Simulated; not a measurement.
# SO3: results and run times by method

SO3 (SMILES [O-][s+]1oo1) has 4 atoms, and is taken here as neutral and with spin multiplicity 1. A run at the CCSD(T)/def2-TZVPP level (135 basis functions) took 12 s, on 1 thread of an Arm Neoverse V2. Every run below took under a minute.

Neighbour distances: S–O 1.46 to 1.68 Å, O–O 1.52 Å. Single points, computed with an electronic-structure code. Each run used 1 thread of an Arm Neoverse V2.
- PBE0 (def2-TZVPD, 166 functions; also forces): 4.2 s; energy −623.46573 hartree, HOMO–LUMO gap 6.49 eV, dipole 1.83 D
- CCSD(T) (def2-TZVPP, 135 functions; 8 frozen orbitals): 12 s; energy −622.98702 hartree, correlation energy −0.94882 hartree

No cost ratio is given, since the runs differ in settings.

Another geometry was used too. Neighbour distances: S–O 1.42 to 1.64 Å, O–O 1.43 Å. Single point, run with an electronic-structure code. Settings: def2-SVP (60 functions); no search from other starts. r²SCAN-D4 took 1.1 s on 1 thread of an Arm Neoverse V2. Result: energy −623.24648 hartree.

The CCSD(T)/def2-TZVPP run was launched with `dft run input.yaml --threads 1 --pin off --max-ram 2610MiB --events-out events.jsonl --progress --plain --runs-dir runs`.

Each time is the wall time of a single run on a host shared with other jobs, which makes it rough. The program was a development build of December 2026, and later builds may differ in speed. Unless noted, its times include a search for a lower state from other starts. The results hold for the settings shown, and need not be converged.
